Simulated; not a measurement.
What LDA and CCSD(T) cost for Si2H4OClF

Si2H4OClF (SMILES O[Si](F)([SiH3])Cl) has 9 atoms, and is taken here as neutral and with spin multiplicity 1. A run at the CCSD(T)/def2-TZVPP level (244 basis functions) needed 65 s, on 4 threads of an Intel Xeon Platinum 8488C (Sapphire Rapids). Every run below took under five minutes.

Neighbour distances include: Si–Cl 2.05 Å, Si–Si 2.33 Å, Si–F 1.59 Å, Si–O 1.62 Å. Single points, computed with an electronic-structure code. Each run used 4 threads of an Intel Xeon Platinum 8488C (Sapphire Rapids).

Method     Basis                       Energy (hartree)  Correlation energy (hartree)  HOMO–LUMO gap (eV)  Dipole (D)  Wall time  Notes
LDA        def2-TZVPP (244 functions)  −1211.94828       –                             6.41                –           0.85 s
revPBE-D4  def2-TZVPP (244 functions)  −1216.69498       –                             6.53                –           1.4 s
B97M-V     def2-TZVPP (244 functions)  −1216.62057       –                             6.98                –           4.3 s
r²SCAN-D4  def2-TZVPP (244 functions)  −1216.78936       –                             7.09                1.04        2.7 s      also forces
HF         6-31++G** (126 functions)   −1214.12855       –                             –                   1.15        1.2 s      unrestricted; also forces
HSE06-D4   def2-TZVPP (244 functions)  −1216.35199       –                             7.83                –           2.4 s
LC-ωPBE    def2-TZVPP (244 functions)  −1216.54201       –                             13.45               –           1.8 s
PBE0-D4    def2-TZVPP (244 functions)  −1216.38074       –                             8.60                –           2.1 s
PBE-QIDH   def2-TZVPP (244 functions)  −1216.10296       –                             –                   –           3.5 s      17 frozen orbitals
MP2        def2-QZVPP (444 functions)  −1215.33373       −1.00057                      –                   –           12 s       17 frozen orbitals
RPA@PBE    def2-TZVPP (244 functions)  −1215.71476       −1.49223                      –                   –           2.9 s      17 frozen orbitals
CCSD(T)    def2-TZVPP (244 functions)  −1215.28980       −0.99631                      –                   –           65 s       17 frozen orbitals

With matching settings and hardware, PBE-QIDH/def2-TZVPP took about 2.6 times as long as revPBE-D4/def2-TZVPP, RPA@PBE/def2-TZVPP about 2.1 times and CCSD(T)/def2-TZVPP about 48 times. No ratio to revPBE-D4/def2-TZVPP is drawn for r²SCAN-D4/def2-TZVPP or MP2/def2-QZVPP, since the runs differ in settings.

The CCSD(T)/def2-TZVPP run was launched with:
    dft run in.yaml --threads 4 --pin off --events-out ev --progress --plain --max-ram 10444MiB

Times are wall-clock times, each measured once on a host shared with other jobs, which makes it rough. The program was a development build of December 2026, and later builds may differ in speed. Unless noted, its times include a search for a lower state from other starts. The results hold for the settings shown, and need not be converged.
